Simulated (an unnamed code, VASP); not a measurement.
WHg3N4 at 2 levels of theory: results, times and hardware

The system is a crystal of composition WHg3N4. A relaxation of cell and atoms at the r²SCAN+rVV10 level (8 atoms, 6×6×6 k mesh) took 28 s in the unnamed code, on 4 threads of an Arm Neoverse V1.

Starting cell: 8 atoms, space group I-43m, edges of 5.238 Å, angles of 109.5°, 13.83 Å³ per atom. Relaxation of cell and atoms, computed with the unnamed code. Settings: plane waves to 500 eV with PAW; a 6×6×6 k mesh; no spin polarisation. r²SCAN+rVV10 took 28 s on 4 threads of an Arm Neoverse V1. Result: relaxed volume 13.87 Å³/atom, no gap.

The cell is the same as at the start above. Single point with forces and stress, computed with VASP 6.6.1. Settings: plane waves to 600 eV with PAW (Hg, N, W_sv); a 4×4×4 k mesh; no spin polarisation; PBEsol, with 1 MPI rank on an Intel Xeon. Result: no gap, pressure 1.4 GPa, largest force 0.154 eV/Å.

The r²SCAN+rVV10 run was launched with:
    dft run input.yaml --threads 4 --pin off --max-ram 4608MiB --backend cpu --events-out ev --progress --plain --runs-dir out

Times are wall-clock times, each measured once on a host shared with other jobs, which makes it rough. The unnamed code was a development build of December 2026, and later builds may differ in speed. The results hold for the settings shown, and need not be converged.
